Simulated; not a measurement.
# What PBE and CCSD(T) cost for C2H9GaN2S

C2H9GaN2S (SMILES C[N](C)[Ga]([NH2])[SH]) has 15 atoms, and is taken here as neutral and with spin multiplicity 1. A run at the CCSD(T)/def2-TZVPP level (340 basis functions) needed 25 s, on one NVIDIA H100 GPU and 2 threads of an AMD EPYC 7R13 (Zen 3).

Neighbour distances include: Ga–S 2.21 Å, Ga–N 1.82 Å, C–N 1.44 Å, S–H 1.34 Å. Single points, computed with an electronic-structure code. Each run used one NVIDIA H100 GPU and 2 threads of an AMD EPYC 7R13 (Zen 3).

| Method | Basis | Energy (hartree) | Correlation energy (hartree) | HOMO–LUMO gap (eV) | Dipole (D) | Wall time | Notes |
| --- | --- | --- | --- | --- | --- | --- | --- |
| PBE-D4 | def2-TZVPP (340 functions) | −2513.63757 | – | 3.95 | 1.88 | 8.5 s | also forces |
| r²SCAN-D4 | def2-TZVPP (340 functions) | −2514.19237 | – | 4.56 | 1.93 | 9.5 s | also forces |
| B3LYP-D4 | def2-TZVPP (340 functions) | −2514.43324 | – | 5.58 | 1.87 | 9.5 s | also forces |
| PBE0-D4 | def2-TZVPP (340 functions) | −2513.73013 | – | 6.10 | – | 11 s |  |
| ωB97X-V | def2-TZVPP (340 functions) | −2514.04462 | – | 10.42 | – | 11 s |  |
| B2PLYP | def2-TZVPP (340 functions) | −2513.68290 | – | – | – | 13 s | 18 frozen orbitals |
| MP2 | def2-QZVPP (657 functions) | −2512.37453 | −1.50274 | – | – | 17 s | 18 frozen orbitals |
| CCSD(T) | def2-TZVPP (340 functions) | −2512.09509 | −1.28425 | – | – | 25 s | 18 frozen orbitals |

No ratio to PBE-D4/def2-TZVPP is drawn for the higher levels, because of different settings or a GPU on a shared host.

The CCSD(T)/def2-TZVPP run was launched with `dft run in.yaml --threads 2 --pin off --events-out ev --progress --plain --max-ram 32768MiB --backend cuda --devices 0, --max-vram 18GiB`.

Each time is the wall time of a single run on a host shared with other jobs, which makes it rough. Other jobs may have used the GPU too. The times of the program are those of a development build of December 2026. Unless noted, its times include a search for a lower state from other starts. Results belong to these settings; their convergence is not shown here.
